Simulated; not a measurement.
# How long does HSE06 take for Be7ZnSe8?

The system is a periodic cell of composition Be7ZnSe8. A run at the HSE06+SOC level (128 atoms, 1×1×1 k mesh) finished in 25 min, on one NVIDIA GB300 GPU and 8 threads of an Arm Neoverse V2.

Cell: 128 atoms, space group P1, edges of 14.685 Å, angles of 60°, 17.49 Å³ per atom. Single point with forces, populations and analysis of states, computed with an electronic-structure code. Settings: plane waves to 420 eV with PAW; a 1×1×1 k mesh; noncollinear spin. HSE06+SOC took 25 min on one NVIDIA GB300 GPU and 8 threads of an Arm Neoverse V2. Result: gap 3.33 eV, largest force 0.174 eV/Å.

Starting cell: 128 atoms, space group P1, edges of 14.678 Å, angles of 60°, 17.47 Å³ per atom. Relaxation of the atoms and part of the cell, computed with an electronic-structure code. Further output: populations. Settings: plane waves to 420 eV with PAW; a 1×1×1 shifted k mesh; no spin polarisation. PBEsol took 15 s on one NVIDIA GB300 GPU and 8 threads of an Arm Neoverse V2. Result: relaxed volume 17.49 Å³/atom, gap 3.17 eV.

The HSE06+SOC run was launched with `dft run in.yaml --threads 8 --pin off --max-ram 118750MiB --runs-dir r --events-out ev --progress --plain --backend cuda --devices 0,`.

Times are wall-clock times, each measured once on a shared host, where other jobs can slow it. Other jobs may have used the GPU too. The times of the program are those of a development build of December 2026. With spin, its times can include a search for a lower state. Gaps are read on the k mesh, which can miss the band edges. The results hold for the settings shown, and need not be converged.
